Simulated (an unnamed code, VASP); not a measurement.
The cost of calculations on NiSb

The system is a periodic cell of composition NiSb. A relaxation of cell and atoms at the r²SCAN level (2 atoms, 6×6×6 k mesh) finished in 34 s in the unnamed code, on 1 thread of an Intel Xeon Platinum 8259CL (Cascade Lake).

Starting cell: 2 atoms, edges of 2.999, 2.999 and 3.009 Å, angles of 90°, 13.53 Å³ per atom. Relaxation of cell and atoms, run with the unnamed code. Settings: plane waves to 500 eV with PAW; a 6×6×6 k mesh; no spin polarisation. r²SCAN took 34 s on 1 thread of an Intel Xeon Platinum 8259CL (Cascade Lake). Result: relaxed volume 16.98 Å³/atom, no gap.

Starting cell: 2 atoms, space group Pm-3m, edges of 3.273 Å, angles of 90°, 17.52 Å³ per atom. Relaxation of cell and atoms, computed with VASP 6.6.1. Settings: plane waves to 600 eV with PAW (Ni, Sb); a 16×16×16 k mesh; no spin polarisation; PBE. Result: relaxed volume 17.36 Å³/atom, no gap.

The r²SCAN run was launched with:
    dft run input.yaml --threads 1 --pin off --max-ram 2560MiB --backend cpu --events-out ev --progress --plain --runs-dir out

Times are wall-clock times, each measured once on a host shared with other jobs, which makes it rough. The times of the unnamed code are those of a development build of December 2026. Results belong to these settings; their convergence is not shown here.
